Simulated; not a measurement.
# How long does PBE0-DH take for WOClF3?

WOClF3 has 6 atoms, and is taken here with a charge of −1 and with spin multiplicity 2. A run at the PBE0-DH/def2-TZVP level (201 basis functions) took 30 s, on 4 threads of an Arm Neoverse V2.

Neighbour distances: W–Cl 2.27 Å, W–F 1.85 Å, W–O 1.67 Å. Single point with forces, run with an electronic-structure code. Settings: def2-mTZVP (139 functions); restricted open-shell; scalar-relativistic; core potential. BLYP took 6.0 s on 4 threads of an Arm Neoverse V2. Result: energy −904.04311 hartree.

Another geometry was used too. Neighbour distances: W–Cl 2.26 Å, W–F 1.76 to 2.03 Å, W–O 1.71 Å. The geometry need not be a minimum. Single point with forces, run with an electronic-structure code. Settings: def2-TZVP (201 functions); unrestricted; core potential. PBE0-DH (9 frozen orbitals) took 30 s on 4 threads of an Arm Neoverse V2. Result: energy −901.94445 hartree.

The PBE0-DH/def2-TZVP run was launched with `dft run in.yaml --threads 4 --pin off --events-out ev --progress --plain --max-ram 10444MiB`.

Times are wall-clock times, each measured once on a host shared with other jobs, which makes it rough. The program was a development build of December 2026, and later builds may differ in speed. Unless noted, its times include a search for a lower state from other starts. The results hold for the settings shown, and need not be converged.
